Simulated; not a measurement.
# Timings for SnSiH4F: r²SCAN, CCSD(T) and more

SnSiH4F (SMILES [F][SnH-][SiH3]) has 7 atoms, and is taken here with a charge of −1 and with spin multiplicity 1. A run at the CCSD(T)/def2-SVPD level (111 basis functions) took 6.3 s, on 2 threads of an Intel Xeon 6975P-C (Granite Rapids).

Neighbour distances: Sn–Si 2.76 Å, Sn–F 2.11 Å, Sn–H 1.84 Å, Si–H 1.52 to 1.53 Å. Single points, computed with an electronic-structure code. Settings: core potential. Each run used 2 threads of an Intel Xeon 6975P-C (Granite Rapids).

| Method | Basis | Energy (hartree) | Correlation energy (hartree) | HOMO–LUMO gap (eV) | Wall time | Notes |
| --- | --- | --- | --- | --- | --- | --- |
| PBE0 | def2-TZVPD (175 functions) | −605.96236 | – | 4.67 | 2.5 s | also forces |
| MP2 | def2-TZVPPD (212 functions) | −604.89067 | −0.72876 | – | 2.8 s | 10 frozen orbitals |
| CCSD(T) | def2-SVPD (111 functions) | −604.43182 | −0.49562 | – | 6.3 s | 10 frozen orbitals |

No ratio to PBE0/def2-TZVPD is drawn for MP2/def2-TZVPPD or CCSD(T)/def2-SVPD, since the runs differ in settings.

Another geometry was used too. Neighbour distances: Sn–Si 2.60 Å, Sn–F 2.17 Å, Sn–H 1.95 Å, Si–H 1.47 to 1.49 Å. Single point, computed with an electronic-structure code. Settings: def2-SVPD (111 functions); no search from other starts; core potential. r²SCAN-D4 took 0.99 s on 2 threads of an Intel Xeon 6975P-C (Granite Rapids). Result: energy −605.95956 hartree, HOMO–LUMO gap 3.55 eV.

The CCSD(T)/def2-SVPD run was launched with `dft run input.yaml --threads 2 --pin off --max-ram 4350MiB --events-out events.jsonl --progress --plain --runs-dir runs`.

Each time is the wall time of a single run on a shared host, where other jobs can slow it. The program was a development build of December 2026, and later builds may differ in speed. Unless noted, its times include a search for a lower state from other starts. Results belong to these settings; their convergence is not shown here.
